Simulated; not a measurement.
AlBSiNH5 at 6 levels of theory: results, times and hardware

AlBSiNH5 has 9 atoms, and is taken here as neutral and with spin multiplicity 1. A run at the CCSD(T)/def2-TZVPP level (216 basis functions) took 56 s, on 2 threads of an Arm Neoverse V2.

Neighbour distances include: Al–N 1.85 Å, B–Si 2.04 Å, B–N 1.40 Å, Si–H 1.49 to 1.50 Å. Single points, computed with an electronic-structure code. Settings: def2-TZVPP (216 functions). Each one ran with 2 threads of an Arm Neoverse V2.

Method     Energy (hartree)  Correlation energy (hartree)  HOMO–LUMO gap (eV)  Wall time  Notes
PBE-D4     −614.20975        –                             –                   2.3 s
r²SCAN-D4  −614.49648        –                             –                   4.9 s
B3LYP-D4   −614.67397        –                             –                   2.9 s
PBE0-D4    −614.27034        –                             5.02                3.3 s
ωB97M-V    −614.52948        –                             –                   11 s
CCSD(T)    −613.54260        −0.56649                      –                   56 s       12 frozen orbitals

On like hardware and at like settings, r²SCAN-D4 took about 2.1 times as long as PBE-D4, ωB97M-V about 4.5 times and CCSD(T) about 24 times.

The CCSD(T) run was launched with:
    dft run in.yaml --threads 2 --pin off --events-out ev --progress --plain --max-ram 4352MiB

Times are wall-clock times, each measured once on a shared host, where other jobs can slow it. The times of the program are those of a development build of December 2026. Unless noted, its times include a search for a lower state from other starts. Results belong to these settings; their convergence is not shown here.
